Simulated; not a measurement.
# Cs3F3: results and run times by method

Cs3F3 has 6 atoms, and is taken here with a charge of +1 and with spin multiplicity 2. A run at the CCSD(T)/def2-SVP level (114 basis functions) took 2.5 min, on 4 threads of an Arm Neoverse V1, building on an earlier run.

Neighbour distances: Cs–Cs 4.23 to 5.30 Å, Cs–F 2.49 to 2.86 Å. Single points, computed with an electronic-structure code. Settings: unrestricted; no search from other starts; core potential; started from an earlier run. Each run used 4 threads of an Arm Neoverse V1.

| Method | Basis | Energy (hartree) | Correlation energy (hartree) | Wall time | Notes |
| --- | --- | --- | --- | --- | --- |
| PBE-D4 | def2-TZVP (180 functions) | −359.86894 | – | 33 s | also forces |
| r²SCAN-D4 | def2-TZVP (180 functions) | −360.03582 | – | 17 s |  |
| B3LYP-D4 | def2-TZVP (180 functions) | −360.13918 | – | 9.5 s |  |
| PBE0-D4 | def2-TZVP (180 functions) | −359.81974 | – | 9.0 s |  |
| ωB97M-V | def2-TZVP (180 functions) | −359.81504 | – | 31 s |  |
| MP2 | def2-TZVP (180 functions) | −359.04357 | −1.05814 | 4.5 s | 3 frozen orbitals |
| CCSD(T) | def2-SVP (114 functions) | −358.31729 | −0.71449 | 2.5 min | 3 frozen orbitals |

No ratio to PBE-D4/def2-TZVP is drawn for the higher levels, since the runs differ in settings. The T1 diagnostic reaches 0.054, so coupled cluster is less dependable here than usual.

The CCSD(T)/def2-SVP run was launched with `dft run in.yaml --threads 4 --pin off --events-out ev --progress --plain --max-ram 4787MiB`.

Each time is the wall time of a single run on a shared host, where other jobs can slow it. The program was a development build of December 2026, and later builds may differ in speed. Results belong to these settings; their convergence is not shown here.
